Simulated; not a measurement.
# Timings for Al2HOCl: PBE, CCSD(T) and more

Al2HOCl (SMILES [Cl][Al]1[O][AlH]1) has 5 atoms, and is taken here as neutral and with spin multiplicity 1. A run at the CCSD(T)/def2-TZVPP level (171 basis functions) needed 23 s, on 2 threads of an Arm Neoverse V1. Every run below took under a minute.

Neighbour distances: Al–Cl 2.09 Å, Al–Al 2.35 Å, Al–O 1.72 to 1.73 Å, Al–H 1.58 Å. Single points, run with an electronic-structure code. Settings: def2-TZVPP (171 functions). Hardware for each run: 2 threads of an Arm Neoverse V1.
- PBE-D4: 1.8 s; energy −1020.53298 hartree
- r²SCAN-D4: 4.3 s; energy −1020.94992 hartree
- B3LYP-D4: 2.7 s; energy −1021.13145 hartree
- PBE0-D4: 2.6 s; energy −1020.60857 hartree, HOMO–LUMO gap 4.43 eV
- ωB97M-V: 9.5 s; energy −1020.99594 hartree
- CCSD(T) (16 frozen orbitals): 23 s; energy −1019.57847 hartree, correlation energy −0.61684 hartree

On like hardware and at like settings, r²SCAN-D4 took about 2.4 times as long as PBE-D4, ωB97M-V about 5.3 times and CCSD(T) about 13 times.

The CCSD(T) run was launched with `dft run in.yaml --threads 2 --pin off --events-out ev --progress --plain --max-ram 4352MiB`.

Times are wall-clock times, each measured once on a host shared with other jobs, which makes it rough. The program was a development build of December 2026, and later builds may differ in speed. Unless noted, its times include a search for a lower state from other starts. Results belong to these settings; their convergence is not shown here.
